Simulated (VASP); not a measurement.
# Timings for MgHf: PBE and r²SCAN

The system is a crystal of composition MgHf. A run at the r²SCAN level (2 atoms, 16×16×16 k mesh) needed 1.9 min in VASP, with 1 MPI rank on an Intel Xeon 6975P-C (Granite Rapids).

Cell: 2 atoms, space group Pm-3m, edges of 3.487 Å, angles of 90°, 21.21 Å³ per atom. Single points, run with VASP 6.6.1. Settings: plane waves to 520 eV with PAW (Hf_pv, Mg); no spin polarisation.

| Method | k mesh | Gap (eV) | Pressure (GPa) | Wall time | Hardware | Notes |
| --- | --- | --- | --- | --- | --- | --- |
| PBE | 4×4×4 | none | 0.7 | 8.8 s | 1 MPI rank, AMD EPYC 7R43 (Zen 3) |  |
| r²SCAN | 16×16×16 | none | −1.1 | 1.9 min | 1 MPI rank, Intel Xeon 6975P-C (Granite Rapids) | also fields on a grid |

No ratio is drawn from the two times, since the runs differ in hardware and settings. The time of r²SCAN includes a first step with PBE, which took 24 s.

Each step of the r²SCAN run was launched with `mpirun -np 1 vasp_std > vasp.out`.

Times are wall-clock times, each measured once on a shared host, where other jobs can slow it. The 4×4×4 mesh is coarse, and a denser one would cost more. The results hold for the settings shown, and need not be converged.
